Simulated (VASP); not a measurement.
# Al (Fm-3m) in VASP: settings compared, part 2 of 2

VASP 6.6.1.

## (3) Optics panel, PBE

Contents of POSCAR:

```
Al
1.0
    0.0000000000      2.0248050000      2.0248050000
    2.0248050000      0.0000000000      2.0248050000
    2.0248050000      2.0248050000      0.0000000000
Al
1
Direct
    0.0000000000      0.0000000000      0.0000000000
```

Contents of INCAR.step1:

```
SYSTEM = Al
PREC = Accurate
ENCUT = 280
ISMEAR = 1
SIGMA = 0.1
EDIFF = 1E-7
LASPH = .TRUE.
KPAR = 4
LWAVE = .FALSE.
LCHARG = .TRUE.
LMAXMIX = 4
```

Contents of KPOINTS.step1:

```
k-points
0
Gamma
  11 11 11
```

Contents of INCAR.step2:

```
SYSTEM = Al
PREC = Accurate
ENCUT = 280
ISMEAR = 0
SIGMA = 0.1
EDIFF = 1E-6
LASPH = .TRUE.
KPAR = 4
LWAVE = .TRUE.
LCHARG = .FALSE.
LMAXMIX = 4
ICHARG = 11
NBANDS = 16
NEDOS = 3000
OMEGAMAX = 30
CSHIFT = 0.1
```

Contents of KPOINTS.step2:

```
k-points
0
Gamma
  23 23 23
```

Contents of INCAR.step3:

```
SYSTEM = Al
PREC = Accurate
ENCUT = 280
ISMEAR = 0
SIGMA = 0.1
EDIFF = 1E-6
LASPH = .TRUE.
KPAR = 4
LWAVE = .FALSE.
LCHARG = .FALSE.
LMAXMIX = 4
ICHARG = 11
LOPTICS = .TRUE.
NBANDS = 16
NEDOS = 3000
OMEGAMAX = 30
CSHIFT = 0.1
ALGO = None
NELM = 1
ISTART = 1
```

Contents of INCAR.step4:

```
SYSTEM = Al
PREC = Accurate
ENCUT = 280
ISMEAR = 0
SIGMA = 0.1
EDIFF = 1E-6
LASPH = .TRUE.
KPAR = 4
LWAVE = .FALSE.
LCHARG = .FALSE.
LMAXMIX = 4
ICHARG = 11
LOPTICS = .TRUE.
NBANDS = 16
NEDOS = 3000
OMEGAMAX = 30
CSHIFT = 0.1
ALGO = None
NELM = 1
ISTART = 1
WPLASMAI = 0.03
```

Contents of INCAR.step5:

```
SYSTEM = Al
PREC = Accurate
ENCUT = 280
ISMEAR = 0
SIGMA = 0.1
EDIFF = 1E-6
LASPH = .TRUE.
KPAR = 4
LWAVE = .FALSE.
LCHARG = .FALSE.
LMAXMIX = 4
ICHARG = 11
LOPTICS = .TRUE.
NBANDS = 16
NEDOS = 3000
OMEGAMAX = 30
CSHIFT = 0.1
ALGO = None
NELM = 1
ISTART = 1
WPLASMAI = 0.1
```

Contents of INCAR.step6:

```
SYSTEM = Al
PREC = Accurate
ENCUT = 280
ISMEAR = 0
SIGMA = 0.1
EDIFF = 1E-6
LASPH = .TRUE.
KPAR = 4
LWAVE = .FALSE.
LCHARG = .FALSE.
LMAXMIX = 4
ICHARG = 11
LOPTICS = .TRUE.
NBANDS = 16
NEDOS = 3000
OMEGAMAX = 30
CSHIFT = 0.1
ALGO = None
NELM = 1
ISTART = 1
WPLASMAI = 0.3
```

Contents of INCAR.step7:

```
SYSTEM = Al
PREC = Accurate
ENCUT = 280
ISMEAR = 0
SIGMA = 0.1
EDIFF = 1E-6
LASPH = .TRUE.
KPAR = 4
LWAVE = .FALSE.
LCHARG = .FALSE.
LMAXMIX = 4
ICHARG = 11
LOPTICS = .TRUE.
NBANDS = 16
NEDOS = 3000
OMEGAMAX = 30
CSHIFT = 0.1
ALGO = None
NELM = 1
ISTART = 1
RTIME = 5
```

Contents of INCAR.step8:

```
SYSTEM = Al
PREC = Accurate
ENCUT = 280
ISMEAR = 0
SIGMA = 0.1
EDIFF = 1E-6
LASPH = .TRUE.
KPAR = 4
LWAVE = .FALSE.
LCHARG = .FALSE.
LMAXMIX = 4
ICHARG = 11
LOPTICS = .TRUE.
NBANDS = 16
NEDOS = 3000
OMEGAMAX = 30
CSHIFT = 0.1
ALGO = None
NELM = 1
ISTART = 1
RTIME = 40
```

Contents of INCAR.step9:

```
SYSTEM = Al
PREC = Accurate
ENCUT = 280
ISMEAR = 0
SIGMA = 0.1
EDIFF = 1E-6
LASPH = .TRUE.
KPAR = 4
LWAVE = .FALSE.
LCHARG = .FALSE.
LMAXMIX = 4
ICHARG = 11
LOPTICS = .TRUE.
NBANDS = 16
NEDOS = 3000
OMEGAMAX = 30
CSHIFT = 0.1
ALGO = None
NELM = 1
ISTART = 1
LNABLA = .TRUE.
```

Contents of INCAR.step10:

```
SYSTEM = Al
PREC = Accurate
ENCUT = 280
ISMEAR = -5
SIGMA = 0.1
EDIFF = 1E-6
LASPH = .TRUE.
KPAR = 4
LWAVE = .FALSE.
LCHARG = .FALSE.
LMAXMIX = 4
ICHARG = 11
LOPTICS = .TRUE.
NBANDS = 16
NEDOS = 3000
OMEGAMAX = 30
CSHIFT = 0.1
ALGO = None
NELM = 1
ISTART = 1
```

Potentials or basis: VASP PAW PBE potentials, release 64 (Al).

The run is started by

```sh
> cat potpaw_PBE.64/Al/POTCAR > POTCAR
> cp INCAR.step1 INCAR
> cp KPOINTS.step1 KPOINTS
> mpirun -np 4 vasp_std > vasp.out
> cp INCAR.step2 INCAR
> cp KPOINTS.step2 KPOINTS
> mpirun -np 4 vasp_std > vasp.out
> cp INCAR.step3 INCAR
> mpirun -np 4 vasp_std > vasp.out
> cp INCAR.step4 INCAR
> mpirun -np 4 vasp_std > vasp.out
> cp INCAR.step5 INCAR
> mpirun -np 4 vasp_std > vasp.out
> cp INCAR.step6 INCAR
> mpirun -np 4 vasp_std > vasp.out
> cp INCAR.step7 INCAR
> mpirun -np 4 vasp_std > vasp.out
> cp INCAR.step8 INCAR
> mpirun -np 4 vasp_std > vasp.out
> cp INCAR.step9 INCAR
> mpirun -np 4 vasp_std > vasp.out
> cp INCAR.step10 INCAR
> mpirun -np 4 vasp_std > vasp.out
```

OUTCAR:

```text
SYSTEM = Al
   PREC = Accurate
   ENCUT = 280
   ISMEAR = -5
   EDIFF = 1E-6
   LASPH = .TRUE.
   ICHARG = 11

   OMEGAMAX = 30

   CSHIFT = 0.1
   NELM = 1
   ISTART = 1

 ion  position               nearest neighbor table
   1  0.000  0.000  0.000-

  LATTYP: Found a face centered cubic cell.
 ALAT       =     4.0496100000

  Lattice vectors:

 A1 = (   0.0000000000,   2.0248050000,   2.0248050000)
 A2 = (   2.0248050000,   0.0000000000,   2.0248050000)
 A3 = (   2.0248050000,   2.0248050000,   0.0000000000)

[... 572 lines left out ...]

 [bands above 13 left out]

------------------------ aborting loop because EDIFF is reached ----------------------------------------

  FORCE on cell =-STRESS in cart. coord.  units (eV):
  Direction    XX          YY          ZZ          XY          YZ          ZX
  --------------------------------------------------------------------------------------
  -------------------------------------------------------------------------------------
  Total       -0.0856395     -0.0856395     -0.0856395     -0.0000000      0.0000000      0.0000000
  in kB       -8.2642838     -8.2642838     -8.2642838     -0.0000000      0.0000000      0.0000000
  external PRESSURE =      -8.2642838 kB  Pullay stress =       0.0000000 kB

 VOLUME and BASIS-vectors are now :
 -----------------------------------------------------------------------------
  energy-cutoff  :      280.00
  volume of cell :       16.60
      direct lattice vectors                 reciprocal lattice vectors
     0.000000000  2.024805000  2.024805000    -0.246937359  0.246937359  0.246937359
     2.024805000  0.000000000  2.024805000     0.246937359 -0.246937359  0.246937359
     2.024805000  2.024805000  0.000000000     0.246937359  0.246937359 -0.246937359

 POSITION                                       TOTAL-FORCE (eV/Angst)
 -----------------------------------------------------------------------------------
      0.00000      0.00000      0.00000        -0.000000      0.000000     -0.000000
 -----------------------------------------------------------------------------------
    total drift:                               -0.000000     -0.000000      0.000000

  FREE ENERGIE OF THE ION-ELECTRON SYSTEM (eV)
  ---------------------------------------------------
  free  energy   TOTEN  =        -3.7406237039 eV

  energy  without entropy=       -3.7406237039  energy(sigma->0) =       -3.74062370
```

OUTCAR.step1:

```text
SYSTEM = Al
   PREC = Accurate
   ENCUT = 280
   ISMEAR = 1
   EDIFF = 1E-7
   LASPH = .TRUE.

[... 412 lines left out ...]
 -----------------------------------------------------------------------------------
      0.00000      0.00000      0.00000         0.000000     -0.000000      0.000000
 -----------------------------------------------------------------------------------
    total drift:                                0.000000      0.000000      0.000000

  FREE ENERGIE OF THE ION-ELECTRON SYSTEM (eV)
  ---------------------------------------------------
  free  energy   TOTEN  =        -3.7484299476 eV

  energy  without entropy=       -3.7470463516  energy(sigma->0) =       -3.74796875
```

Wall time 50 s (4 MPI ranks of AMD EPYC 7R43 (Zen 3), shared host); peak memory 0.11 GiB.

Caveat: the cutoff is under 1.25 times the usual one of these potentials, so pressure, stress and relaxed cells hold a basis-set (Pulay) error.

## (4) Elastic constants, LDA

Contents of INCAR:

```
  PREC = Accurate
  ENCUT = 600
  EDIFF = 1E-8
  ISMEAR = -1
  SIGMA = 0.05
  LREAL = False
  LASPH = True
  NELM = 60
  ALGO = Fast
  ISIF = 3
  LWAVE = False
  LCHARG = False
  GGA = CA
  NBANDS = 8
  IBRION = 6
  NFREE = 2
  POTIM = 0.015
  NSW = 1
```

Contents of KPOINTS:

```
regular mesh
0
Gamma
  8 8 8
```

POSCAR is that of step 3.

Potentials or basis: VASP PAW LDA potentials, release 64 (Al).

The run is started by

```sh
> cat potpaw_LDA.64/Al/POTCAR > POTCAR
> mpirun -np 1 vasp_std > vasp.out
```

OUTCAR:

```text
PREC = Accurate
   ENCUT = 600
   EDIFF = 1E-8
   ISMEAR = -1
   LREAL = False
   LASPH = True
   NELM = 60
   ISIF = 3
   GGA = CA
   IBRION = 6
   NFREE = 2
   POTIM = 0.015
   NSW = 1

 ion  position               nearest neighbor table
   1  0.000  0.000  0.000-

  LATTYP: Found a face centered cubic cell.
 ALAT       =     4.0496100000

  Lattice vectors:

 A1 = (   0.0000000000,   2.0248050000,   2.0248050000)
 A2 = (   2.0248050000,   0.0000000000,   2.0248050000)
 A3 = (   2.0248050000,   2.0248050000,   0.0000000000)

Analysis of symmetry for initial positions (statically):
=====================================================================
 Subroutine PRICEL returns:
 Original cell was already a primitive cell.

 Routine SETGRP: Setting up the symmetry group for a
 face centered cubic supercell.

 Subroutine GETGRP returns: Found 48 space group operations
 (whereof 48 operations were pure point group operations)
 out of a pool of 48 trial point group operations.

The static configuration has the point symmetry O_h .

Analysis of symmetry for dynamics (positions and initial velocities):
=====================================================================
 Subroutine PRICEL returns:
 Original cell was already a primitive cell.

 Routine SETGRP: Setting up the symmetry group for a
[... 609 lines left out ...]
      6      21.3393      0.00000
      7      27.7230      0.00000
      8      28.0809      0.00000

 [... further k-points ...]
[... 5 lines left out ...]
  --------------------------------------------------------------------------------------
  -------------------------------------------------------------------------------------
  Total       -0.3809829     -0.3809829     -0.3809829      0.0000000      0.0000000      0.0000000
  in kB      -36.7651568    -36.7651568    -36.7651568      0.0000000      0.0000000      0.0000000
  external PRESSURE =     -36.7651568 kB  Pullay stress =       0.0000000 kB
[... 16 lines left out ...]
  FREE ENERGIE OF THE ION-ELECTRON SYSTEM (eV)
  ---------------------------------------------------
  free  energy   TOTEN  =        -4.1789903424 eV

  energy  without entropy=       -4.1749106073  energy(sigma->0) =       -4.17695047

 INTERNAL STRAIN TENSORS FROM STRAINED CELLS
 ============================================

 INTERNAL STRAIN TENSOR FOR ION    1 for displacements in x,y,z  (eV/Angst):
          X           Y           Z          XY          YZ          ZX
  --------------------------------------------------------------------------------
  x     0.00000    -0.00000     0.00000     0.00000     0.00000     0.00000
  y    -0.00000    -0.00000    -0.00000    -0.00000     0.00000     0.00000
  z     0.00000     0.00000    -0.00000     0.00000    -0.00000     0.00000

 INTERNAL STRAIN TENSORS FROM DISPLACED ATOMS
 ============================================

 INTERNAL STRAIN TENSOR FOR ION    1 for displacements in x,y,z  (eV/Angst):
          X           Y           Z          XY          YZ          ZX
  --------------------------------------------------------------------------------
  x     0.00000     0.00000     0.00000     0.00000     0.00000     0.00000
  y     0.00000     0.00000     0.00000     0.00000     0.00000     0.00000
  z     0.00000     0.00000     0.00000     0.00000     0.00000     0.00000

 Eigenvectors and eigenvalues of the dynamical matrix
 ----------------------------------------------------

   1 f/i=    0.000000 THz     0.000000 2PiTHz    0.000000 cm-1     0.000000 meV
             X         Y         Z           dx          dy          dz
      0.000000  0.000000  0.000000     0.466550    0.884495    0.000000

   2 f/i=    0.000000 THz     0.000000 2PiTHz    0.000000 cm-1     0.000000 meV
             X         Y         Z           dx          dy          dz
      0.000000  0.000000  0.000000    -0.884495    0.466550    0.000000

   3 f/i=    0.000000 THz     0.000000 2PiTHz    0.000000 cm-1     0.000000 meV
             X         Y         Z           dx          dy          dz
      0.000000  0.000000  0.000000     0.000000    0.000000    1.000000

--------------------------------------------------------------------------------------------------------

 ELASTIC MODULI CONTR FROM IONIC RELAXATION (kBar)
 Direction    XX          YY          ZZ          XY          YZ          ZX
 --------------------------------------------------------------------------------
 XX           0.0000      0.0000      0.0000      0.0000      0.0000      0.0000
 YY           0.0000      0.0000      0.0000      0.0000      0.0000      0.0000
 ZZ           0.0000      0.0000      0.0000      0.0000      0.0000      0.0000
 XY           0.0000      0.0000      0.0000      0.0000      0.0000      0.0000
 YZ           0.0000      0.0000      0.0000      0.0000      0.0000      0.0000
 ZX           0.0000      0.0000      0.0000      0.0000      0.0000      0.0000
 --------------------------------------------------------------------------------

 TOTAL ELASTIC MODULI (kBar)
 Direction    XX          YY          ZZ          XY          YZ          ZX
 --------------------------------------------------------------------------------
 XX        2002.9566    126.2766    126.2766     -0.0000      0.0000      0.0000
 YY         126.2766   2002.9566    126.2766      0.0000      0.0000      0.0000
 ZZ         126.2766    126.2766   2002.9566     -0.0000     -0.0000      0.0000
 XY          -0.0000      0.0000     -0.0000   -153.2575      0.0000     -0.0000
 YZ           0.0000      0.0000     -0.0000      0.0000   -153.2575      0.0000
 ZX           0.0000      0.0000      0.0000     -0.0000      0.0000   -153.2575
 --------------------------------------------------------------------------------
```

OSZICAR:

```text
N       E                     dE             d eps       ncg     rms          rms(c)
DAV:   1    -0.254249189324E+01   -0.25425E+01   -0.11234E+03   464   0.254E+02
DAV:   2    -0.420080481142E+01   -0.16583E+01   -0.16534E+01   664   0.209E+01
DAV:   3    -0.420745406574E+01   -0.66493E-02   -0.66486E-02   616   0.149E+00
[... 134 lines left out ...]
RMM:   3    -0.417898964509E+01    0.11640E-04   -0.42510E-05   464   0.370E-02    0.129E-03
RMM:   4    -0.417899020674E+01   -0.56165E-06   -0.51816E-06   464   0.118E-02    0.796E-04
RMM:   5    -0.417899032054E+01   -0.11380E-06   -0.10114E-06   462   0.497E-03    0.263E-04
RMM:   6    -0.417899033767E+01   -0.17132E-07   -0.17698E-07   445   0.192E-03    0.171E-04
RMM:   7    -0.417899034241E+01   -0.47414E-08   -0.39420E-08   415   0.942E-04
  15 F= -.41789903E+01 E0= -.41769505E+01  d E =-.407974E-02
```

It took 43 s on 1 thread of Intel Xeon Platinum 8488C (Sapphire Rapids), shared host; peak memory 0.16 GiB.

What came out:

| Property | Result |
| --- | --- |
| Elastic constants C11, C12, C44 | 197, 9, -15 GPa |
| Voigt bulk modulus | 72 GPa |

Elastic tensor in Voigt notation (GPa, in the Cartesian axes of the cell as first typed):
```
197   9   9   0   0   0
  9 197   9   0   0   0
  9   9 197   0   0   0
  0   0   0 -15   0   0
  0   0   0   0 -15   0
  0   0   0   0   0 -15
```

Clamped-ion elastic tensor (GPa):
```
197   9   9   0   0   0
  9 197   9   0   0   0
  9   9 197   0   0   0
  0   0   0 -15   0   0
  0   0   0   0 -15   0
  0   0   0   0   0 -15
```

On the elastic constants: the cell is under a tension of 3.7 GPa (a pressure of −3.7 GPa), the mean of the first three numbers on the first "in kB" line of OUTCAR. That line isn't among those quoted here. By convention, VASP's IBRION = 6 tables give the curvature of the energy in logarithmic strain, while the moduli and stability follow from the slopes of stress against strain. In a stressed cell the two differ by the pressure in the nine constants of the upper-left block (C11, C12, …, C33). So 3.7 GPa was taken from those nine, and the others, such as C44, are unchanged. That makes C11 197 GPa in place of 200, and the Voigt bulk modulus 72 GPa in place of 75. The table in the OUTCAR excerpt is as VASP printed it.

Caveat: the cell is under stress, which shifts elastic constants; the elastic tensor has a negative eigenvalue, so either the cell is unstable as it stands or the mesh is too thin.

## (5) Optimise, vdW-DF-cx

This run uses another cell than the first one, of 18.26 Å³/atom, 1.100 times its volume.

Contents of POSCAR:

```
Al
1.0
    0.0000000000      2.0901659392      2.0901659392
    2.0901659392      0.0000000000      2.0901659392
    2.0901659392      2.0901659392      0.0000000000
Al
1
Direct
    0.0000000000      0.0000000000      0.0000000000
```

Contents of INCAR.step1:

```
SYSTEM = Al
GGA      = CX             ! functional
LUSE_VDW = .TRUE.       
AGGAC    = 0.0          
ISMEAR   = 1              ! smearing method
SIGMA    = 0.2            ! smearing width, eV
LWAVE    = .FALSE.        ! write WAVECAR
LCHARG   = .FALSE.        ! write CHGCAR
NSW      = 80             ! ionic steps
PREC     = Normal         ! precision mode
LASPH    = .TRUE.         ! aspherical terms in the spheres
LREAL    = .FALSE.        ! projectors in reciprocal space
ALGO     = Normal         ! electronic algorithm
EDIFF    = 1E-4           ! SCF threshold, eV
NELM     = 120            ! most SCF steps
GGA_COMPAT= .FALSE.      
IBRION   = 2              ! ionic algorithm
ISIF     = 3              ! what is computed and relaxed
EDIFFG   = -0.01          ! ionic threshold
NELMIN   = 4            
ENCUT    = 240            ! plane-wave cutoff, eV
POTIM    = 0.5            ! step
```

Contents of INCAR.step2:

```
SYSTEM = Al
GGA      = CX             ! functional
LUSE_VDW = .TRUE.       
AGGAC    = 0.0          
ISMEAR   = 1              ! smearing method
SIGMA    = 0.2            ! smearing width, eV
LWAVE    = .FALSE.        ! write WAVECAR
LCHARG   = .FALSE.        ! write CHGCAR
PREC     = Normal         ! precision mode
LASPH    = .TRUE.         ! aspherical terms in the spheres
LREAL    = .FALSE.        ! projectors in reciprocal space
ALGO     = Normal         ! electronic algorithm
EDIFF    = 1E-4           ! SCF threshold, eV
NELM     = 120            ! most SCF steps
GGA_COMPAT= .FALSE.      
ISIF     = 2              ! what is computed and relaxed
ENCUT    = 240            ! plane-wave cutoff, eV
```

Contents of KPOINTS:

```
Automatic mesh
0
Gamma
  15 15 15
  0 0 0
```

Potentials or basis: VASP PAW PBE potentials, release 64 (Al).

The run is started by

```sh
> cat potpaw_PBE.64/Al/POTCAR > POTCAR
> cp INCAR.step1 INCAR
> cp POSCAR.step1 POSCAR
> mpirun -np 1 vasp_std > vasp.out
> cp CONTCAR POSCAR
> cp INCAR.step2 INCAR
> mpirun -np 1 vasp_std > vasp.out
```

It took 8 min on 1 thread of Intel Xeon 6975P-C (Granite Rapids), shared host.

Caveat: the cutoff is under 1.25 times the usual one of these potentials, so pressure, stress and relaxed cells hold a basis-set (Pulay) error; least setting not reached in the range; the PAW data sets were made with another functional, which shifts forces and pressure a little.

## (6) Equation of state, PBEsol

Contents of POSCAR.step1:

```
Al
1.0
    0.0000000000      1.9693027183      1.9693027183
    1.9693027183      0.0000000000      1.9693027183
    1.9693027183      1.9693027183      0.0000000000
Al
1
Direct
    0.0000000000      0.0000000000      0.0000000000
```

Contents of POSCAR.step2:

```
Al
1.0
    0.0000000000      1.9974394157      1.9974394157
    1.9974394157      0.0000000000      1.9974394157
    1.9974394157      1.9974394157      0.0000000000
Al
1
Direct
    0.0000000000      0.0000000000      0.0000000000
```

Contents of POSCAR.step3:

```
Al
1.0
    0.0000000000      2.0248050000      2.0248050000
    2.0248050000      0.0000000000      2.0248050000
    2.0248050000      2.0248050000      0.0000000000
Al
1
Direct
    0.0000000000      0.0000000000      0.0000000000
```

Contents of POSCAR.step4:

```
Al
1.0
    0.0000000000      2.0514502267      2.0514502267
    2.0514502267      0.0000000000      2.0514502267
    2.0514502267      2.0514502267      0.0000000000
Al
1
Direct
    0.0000000000      0.0000000000      0.0000000000
```

Contents of POSCAR.step5:

```
Al
1.0
    0.0000000000      2.0774207080      2.0774207080
    2.0774207080      0.0000000000      2.0774207080
    2.0774207080      2.0774207080      0.0000000000
Al
1
Direct
    0.0000000000      0.0000000000      0.0000000000
```

Contents of INCAR:

```
SYSTEM = Al
GGA = PS
ISMEAR = 1
SIGMA = 0.1
LWAVE = .FALSE.
LCHARG = .FALSE.
ISIF = 2
NSW = 0
PREC = Accurate
LASPH = .TRUE.
LREAL = .FALSE.
ALGO = Normal
EDIFF = 1E-6
NELM = 120
GGA_COMPAT = .FALSE.
ENCUT = 310
```

KPOINTS is that of step 5.

Potentials or basis: VASP PAW PBE potentials, release 64 (Al).

The run is started by

```sh
> cat potpaw_PBE.64/Al/POTCAR > POTCAR
> cp POSCAR.step1 POSCAR
> mpirun -np 1 vasp_std > vasp.out
> cp POSCAR.step2 POSCAR
> mpirun -np 1 vasp_std > vasp.out
> cp POSCAR.step3 POSCAR
> mpirun -np 1 vasp_std > vasp.out
> cp POSCAR.step4 POSCAR
> mpirun -np 1 vasp_std > vasp.out
> cp POSCAR.step5 POSCAR
> mpirun -np 1 vasp_std > vasp.out
```

Run time: 17 s. Hardware: 1 thread of AMD EPYC 7R43 (Zen 3), shared host; peak memory 0.08 GiB.

These settings aren't checked as converged: the numbers below hold their error.

Results:

| Property | Result |
| --- | --- |
| Equilibrium volume | 16.19 Å³/atom |
| Bulk modulus | 83 GPa |
| Pressure derivative of the bulk modulus | 5.2 (rough: it moves with the points fitted) |

Caveat: the PAW data sets were made with another functional, which shifts forces and pressure a little.
